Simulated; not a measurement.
# CH6CuPS at 3 levels of theory: results, times and hardware

CH6CuPS has 10 atoms, and is taken here as neutral and with spin multiplicity 3, which need not be its ground state. A run at the PBE0-D4/def2-TZVP level (186 basis functions) needed 12 s, on 4 threads of an Arm Neoverse V2. Every run below took under a minute.

Neighbour distances include: Cu–S 2.15 Å, Cu–P 2.19 Å, C–S 1.83 Å, P–H 1.42 Å. Single points, run with an electronic-structure code. Settings: def2-TZVP (186 functions); unrestricted; no search from other starts. Hardware for each run: 4 threads of an Arm Neoverse V2.

| Method | Energy (hartree) | Wall time | Notes |
| --- | --- | --- | --- |
| PBE-D4 | −2421.11444 | 4.0 s | started from an earlier run |
| r²SCAN-D4 | −2421.64807 | 18 s | started from an earlier run |
| PBE0-D4 | −2421.16625 | 12 s |  |

No ratio to PBE-D4 is drawn for r²SCAN-D4 or PBE0-D4, because of different settings or a start from an earlier run.

The PBE0-D4 run was launched with `dft run in.yaml --threads 4 --pin off --events-out ev --progress --plain --max-ram 3916MiB`.

Each time is the wall time of a single run on a shared host, where other jobs can slow it. The program was a development build of December 2026, and later builds may differ in speed. Results belong to these settings; their convergence is not shown here.
